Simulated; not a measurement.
# Na31Cl33: results and run times by method

The system is a supercell of composition Na31Cl33 with a charge of +1 per cell. A run at the HSE06 level (64 atoms, 1×1×1 shifted k mesh) needed 51 s, on one NVIDIA GB300 GPU and 8 threads of an Arm Neoverse V2. Every run below took under a minute.

Cell: 64 atoms, edges of 11.200 Å, angles of 90°, 21.95 Å³ per atom. Single point with forces, populations and analysis of states, computed with an electronic-structure code. Settings: plane waves to 420 eV with PAW; a 1×1×1 shifted k mesh; spin-polarised; symmetry off. HSE06 took 51 s on one NVIDIA GB300 GPU and 8 threads of an Arm Neoverse V2. Result: largest force 0.045 eV/Å.

At one k point in this cell, the results of HSE06 may be off.

Starting cell: 64 atoms, edges of 11.200 Å, angles of 90°, 21.95 Å³ per atom. Its atoms' positions may differ from those above. Relaxation of the atoms, computed with an electronic-structure code. Further output: populations. Settings: plane waves to 420 eV with PAW; a 1×1×1 shifted k mesh; spin-polarised; symmetry off. PBEsol took 6.9 s on one NVIDIA GB300 GPU and 8 threads of an Arm Neoverse V2. Result: gap 0.74 eV, net moment 3.00 μB.

The HSE06 run was launched with `dft run in.yaml --threads 8 --pin off --max-ram 118750MiB --runs-dir r --events-out ev --progress --plain --backend cuda --devices 0,`.

Each time is the wall time of a single run on a shared host, where other jobs can slow it. Other jobs may have used the GPU too. The times of the program are those of a development build of December 2026. With spin, its times can include a search for a lower state. Gaps lie between the cell's highest filled and lowest empty level on the k mesh. Results belong to these settings; their convergence is not shown here.
